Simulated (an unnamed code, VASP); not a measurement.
# How long does B3LYP take for Cu?

The system is a crystal of composition Cu. A relaxation of cell and atoms at the B3LYP level (1 atom, 7×7×7 k mesh) took 65 s in the unnamed code, on one NVIDIA H100 GPU and 2 threads of an AMD EPYC 7R13 (Zen 3).

Starting cell: 1 atom, space group I4/mmm, edges of 2.461 Å, angles of 108.2°, 108.2° and 112°, 11.46 Å³ per atom. Relaxations of cell and atoms, computed with the unnamed code. Settings: no spin polarisation.

| Method | Basis | k mesh | Relaxed volume (Å³/atom) | Gap (eV) | Wall time | Hardware |
| --- | --- | --- | --- | --- | --- | --- |
| PBE | PAW, 420 eV | 8×8×8 | 12.02 | none | 11 s | 1 thread, AMD EPYC (Zen 3) |
| r²SCAN | PAW, 500 eV | 8×8×8 | 11.49 | none | 6.9 s | 1 thread, Arm Neoverse V2 |
| HF | PAW, 420 eV | 7×7×7 | 15.72 | none | 3.0 min | 1 × NVIDIA H100 + 2 threads, AMD EPYC 7R13 (Zen 3) |
| B3LYP | PAW, 420 eV | 7×7×7 | 12.65 | none | 65 s | 1 × NVIDIA H100 + 2 threads, AMD EPYC 7R13 (Zen 3) |
| HSE06 | PAW, 420 eV | 7×7×7 | 12.05 | none | 86 s | 1 × NVIDIA H100 + 2 threads, AMD EPYC 7R13 (Zen 3) |
| PBEsol0 | PAW, 420 eV | 7×7×7 | 11.52 | none | 97 s | 1 × NVIDIA H100 + 2 threads, AMD EPYC 7R13 (Zen 3) |

No ratio to PBE is drawn for the higher levels, since the runs differ in hardware and settings.

The cell is the same as at the start above. Single points, run with VASP 6.6.1. Settings: a 7×7×7 k mesh; no spin polarisation. Each run used 1 MPI rank on an Intel Xeon Platinum 8259CL (Cascade Lake).

| Method | Basis | Gap (eV) | Pressure (GPa) |
| --- | --- | --- | --- |
| LDA | PAW (Cu), 520 eV | none | −6.6 |
| r²SCAN | PAW (Cu), 660 eV | none | 1.3 |
| HF | PAW (Cu), 520 eV | none | 30.1 |
| r²SCANh | PAW (Cu), 520 eV | none | 2.1 |

Each step of the r²SCANh run was launched with `mpirun -np 1 vasp_std > vasp.out`.

Each time is the wall time of a single run on a shared host, where other jobs can slow it. Other jobs may have used the GPU too. The times of the unnamed code are those of a development build of December 2026. The 7×7×7 mesh is coarse, and a denser one would cost more. The results hold for the settings shown, and need not be converged.
